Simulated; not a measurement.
# CH5B3 at 2 levels of theory: results, times and hardware

CH5B3 has 9 atoms, and is taken here with a charge of +1 and with spin multiplicity 2. A run at the r²SCAN-D4/def2-SVP level (81 basis functions) finished in 5.7 s, on 1 thread of an Arm Neoverse N1.

Neighbour distances: B–C 1.49 to 1.54 Å, B–B 1.56 to 1.77 Å, C–H 1.09 Å, B–H 1.15 to 1.17 Å. Single points, computed with an electronic-structure code. Settings: unrestricted. Each run used 1 thread of an Arm Neoverse N1.

| Method | Basis | Energy (hartree) | Wall time | Notes |
| --- | --- | --- | --- | --- |
| r²SCAN-D4 | def2-SVP (81 functions) | −115.05780 | 5.7 s | no search from other starts |
| HF | STO-3G (25 functions) | −113.07516 | 0.24 s |  |

No cost ratio is given, since the runs differ in settings.

The r²SCAN-D4/def2-SVP run was launched with `dft run input.yaml --threads 1 --pin off --max-ram 2610MiB --events-out events.jsonl --progress --plain --runs-dir runs`.

Each time is the wall time of a single run on a shared host, where other jobs can slow it. The program was a development build of December 2026, and later builds may differ in speed. Unless noted, its times include a search for a lower state from other starts. The results hold for the settings shown, and need not be converged.
